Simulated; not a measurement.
# BGeH2OF: results and run times by method

BGeH2OF (SMILES BF.[O+]#[Ge-]) has 6 atoms, and is taken here as neutral and with spin multiplicity 1. A run at the r²SCAN-D4/def2-SVP level (84 basis functions) took 1.2 s, on 1 thread of an Intel Xeon 6975P-C (Granite Rapids). Every run below took under ten seconds.

Neighbour distances: Ge–O 1.58 Å, B–F 1.32 Å, B–H 1.17 Å. No bond of normal length joins BH2F and GeO, which come within 2.69 Å. Single points, computed with an electronic-structure code. Each one ran with 1 thread of an Intel Xeon 6975P-C (Granite Rapids).

| Method | Basis | Energy (hartree) | HOMO–LUMO gap (eV) | Wall time | Notes |
| --- | --- | --- | --- | --- | --- |
| r²SCAN-D4 | def2-SVP (84 functions) | −2277.62016 | 4.84 | 1.2 s | no search from other starts |
| HF | STO-3G (35 functions) | −2249.16013 | – | 0.18 s |  |

No ratio is drawn from the two times, since the runs differ in settings.

The r²SCAN-D4/def2-SVP run was launched with `dft run input.yaml --threads 1 --pin off --max-ram 2610MiB --events-out events.jsonl --progress --plain --runs-dir runs`.

Times are wall-clock times, each measured once on a shared host, where other jobs can slow it. The program was a development build of December 2026, and later builds may differ in speed. Unless noted, its times include a search for a lower state from other starts. Results belong to these settings; their convergence is not shown here.
